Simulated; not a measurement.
# The cost of calculations on LiCl2

LiCl2 has 3 atoms, and is taken here as neutral and with spin multiplicity 2. A run at the PBE0-D4/def2-SVPD level (66 basis functions) needed 3.8 s, on 1 thread of an Arm Neoverse V2.

Neighbour distances: Cl–Cl 2.31 Å. No bond of normal length joins Cl2 and Li, which come within 3.68 Å. Single points with forces, computed with an electronic-structure code. Settings: unrestricted. Each run used 1 thread of an Arm Neoverse V2.

| Method | Basis | Energy (hartree) | Dipole (D) | Wall time |
| --- | --- | --- | --- | --- |
| HF | def2-TZVPD (109 functions) | −926.41796 | 18.81 | 3.1 s |
| PBE0-D4 | def2-SVPD (66 functions) | −927.27039 | 15.84 | 3.8 s |

No ratio is drawn from the two times, since the runs differ in settings.

The PBE0-D4/def2-SVPD run was launched with `dft run input.yaml --threads 1 --pin off --max-ram 2560MiB --backend cpu --events-out ev --progress --plain --runs-dir out`.

Times are wall-clock times, each measured once on a host shared with other jobs, which makes it rough. The program was a development build of December 2026, and later builds may differ in speed. Unless noted, its times include a search for a lower state from other starts. Results belong to these settings; their convergence is not shown here.
